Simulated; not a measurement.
# NbMo17S36: results and run times by method

The system is a supercell of composition NbMo17S36 with a charge of +1 per cell. A run at the HSE06 level (54 atoms, 1×1×1 shifted k mesh) took 17 s, on one NVIDIA H100 GPU and 2 threads of an AMD EPYC 7R13 (Zen 3), building on an earlier run.

Cell: 54 atoms, edges of 9.367, 9.367 and 12.083 Å, angles of 90°, 90° and 120°, 17.00 Å³ per atom. Single points with forces, computed with an electronic-structure code. Settings: a 1×1×1 shifted k mesh; no spin polarisation. Hardware for each run: one NVIDIA H100 GPU and 2 threads of an AMD EPYC 7R13 (Zen 3).

| Method | Basis | Gap (eV) | Largest force (eV/Å) | Wall time | Notes |
| --- | --- | --- | --- | --- | --- |
| PBE | PAW (an earlier set), 550 eV | 0.23 | 0.016 | 3.5 s |  |
| r²SCAN | PAW (an earlier set), 500 eV | 0.27 | 0.216 | 4.0 s |  |
| HSE06 | PAW (an earlier set), 420 eV | – | 0.584 | 17 s | started from an earlier run; also populations and analysis of states |

No ratio to PBE is drawn for r²SCAN or HSE06, since the runs differ in settings. At one k point in this cell, the results of HSE06 may be off.

Each time is the wall time of a single run on a shared host, where other jobs can slow it. Other jobs may have used the GPU too. The times of the program are those of a development build of December 2026. Gaps lie between the cell's highest filled and lowest empty level on the k mesh. The 1×1×1 mesh is coarse, and a denser one would cost more. The results hold for the settings shown, and need not be converged.
